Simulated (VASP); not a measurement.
# The cost of calculations on Lu2AlGe2

The system is a crystal of composition Lu2AlGe2. A run at the r²SCAN level (5 atoms, 8×8×8 k mesh) finished in 24 min in VASP, with 1 MPI rank on an Intel Xeon.

Starting cell: 5 atoms, space group Immm, edges of 4.016, 5.472 and 5.472 Å, angles of 79°, 111.5° and 68.5°, 19.28 Å³ per atom. Relaxation of cell and atoms, run with VASP 6.6.1. Settings: plane waves to 600 eV with PAW (Al, Ge_d, Lu); a 6×6×6 k mesh; no spin polarisation. PBE took 41 min with 1 MPI rank on an Intel Xeon. Result: relaxed volume 20.38 Å³/atom, no gap.

Another cell: 5 atoms, space group Immm, edges of 4.061, 5.534 and 5.534 Å, angles of 79°, 111.5° and 68.5°, 19.94 Å³ per atom. Single point with forces and stress, run with VASP 6.6.1. Settings: plane waves to 520 eV with PAW (Al, Ge_d, Lu); an 8×8×8 k mesh; no spin polarisation. r²SCAN took 24 min with 1 MPI rank on an Intel Xeon. Result: no gap, pressure 0.0 GPa, largest force 0.697 eV/Å.

The forces show that the atoms are well away from equilibrium. The time of r²SCAN includes a first step with PBE, which took 5.8 min.

Each step of the r²SCAN run was launched with `mpirun -np 1 vasp_std > vasp.out`.

Times are wall-clock times, each measured once on a shared host, where other jobs can slow it. The results hold for the settings shown, and need not be converged.
